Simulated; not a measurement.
# How long does CCSD(T) take for C7H7P?

C7H7P (SMILES C1=CP2C=CC1C=C2) has 15 atoms, and is taken here as neutral and with spin multiplicity 1. A run at the CCSD(T)/def2-SVP level (151 basis functions) finished in 35 s, on 4 threads of an Arm Neoverse V1.

Neighbour distances: C–P 1.88 Å, C–C 1.33 to 1.54 Å, C–H 1.09 to 1.10 Å. Single points, computed with an electronic-structure code. Each one ran with 4 threads of an Arm Neoverse V1.

| Method | Basis | Energy (hartree) | Correlation energy (hartree) | Wall time | Notes |
| --- | --- | --- | --- | --- | --- |
| MP2 | def2-TZVPP (357 functions) | −611.17309 | −1.26331 | 13 s | 12 frozen orbitals |
| CCSD(T) | def2-SVP (151 functions) | −610.64537 | −1.14844 | 35 s | 12 frozen orbitals |

No ratio is drawn from the two times, since the runs differ in settings.

Another geometry was used too. Neighbour distances: C–P 1.84 Å, C–C 1.32 to 1.51 Å, C–H 1.08 to 1.09 Å. Single point, run with an electronic-structure code. Settings: def2-SVP (151 functions); no search from other starts. r²SCAN-D4 took 2.0 s on 4 threads of an Arm Neoverse V1. Result: energy −611.73852 hartree.

The CCSD(T)/def2-SVP run was launched with `dft run input.yaml --threads 4 --pin off --max-ram 7830MiB --events-out events.jsonl --progress --plain --runs-dir runs`.

Times are wall-clock times, each measured once on a shared host, where other jobs can slow it. The program was a development build of December 2026, and later builds may differ in speed. Unless noted, its times include a search for a lower state from other starts. The results hold for the settings shown, and need not be converged.
